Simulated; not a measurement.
# The cost of calculations on C2H5KOSn

C2H5KOSn has 10 atoms, and is taken here as neutral and with spin multiplicity 1. A run at the CCSD(T)/def2-SVP level (117 basis functions) took 29 s, on 2 threads of an Arm Neoverse V1. Every run below took under a minute.

Neighbour distances include: K–Sn 3.54 Å, Sn–O 2.25 Å, Sn–C 2.25 Å, K–O 2.44 Å. Single points, run with an electronic-structure code. Settings: core potential. Hardware for each run: 2 threads of an Arm Neoverse V1.
- MP2 (def2-TZVPP, 246 functions; 12 frozen orbitals): 11 s; energy −967.15984 hartree, correlation energy −1.09267 hartree
- CCSD(T) (def2-SVP, 117 functions; 12 frozen orbitals): 29 s; energy −966.51109 hartree, correlation energy −0.70539 hartree

No cost ratio is given, since the runs differ in settings.

The CCSD(T)/def2-SVP run was launched with `dft run input.yaml --threads 2 --pin off --max-ram 4350MiB --events-out events.jsonl --progress --plain --runs-dir runs`.

Each time is the wall time of a single run on a host shared with other jobs, which makes it rough. The times of the program are those of a development build of December 2026. Unless noted, its times include a search for a lower state from other starts. Results belong to these settings; their convergence is not shown here.
